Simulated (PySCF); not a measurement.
# How long does B3LYP take for TbH4O4?

TbH4O4 has 9 atoms, and is taken here as neutral and with spin multiplicity 1. A run at the B3LYP level (106 basis functions) took 7.6 s in PySCF, on 2 threads of an Intel Xeon Platinum 8375C (Ice Lake), building on an earlier run.

Neighbour distances: Tb–O 1.99 Å, O–H 0.96 Å. Single points with forces, run with PySCF 2.14.0. Settings: Tb lcecp-2-SVP with ECP53, O def2-SVP, H def2-SVP (106 functions); density fitting; 7 f electrons in the core, outside the multiplicity; started from an earlier run. Hardware for each run: 2 threads of an Intel Xeon Platinum 8375C (Ice Lake).

| Method | Energy (hartree) | HOMO–LUMO gap (eV) | Wall time |
| --- | --- | --- | --- |
| HF | −344.63742 | 14.79 | 3.6 s |
| B3LYP | −346.69744 | 7.80 | 7.6 s |

No ratio is drawn from the two times, because of a start from an earlier run.

The B3LYP run was launched with `OMP_NUM_THREADS=2 python run.py`.

Each time is the wall time of a single run on a host shared with other jobs, which makes it rough. Results belong to these settings; their convergence is not shown here.
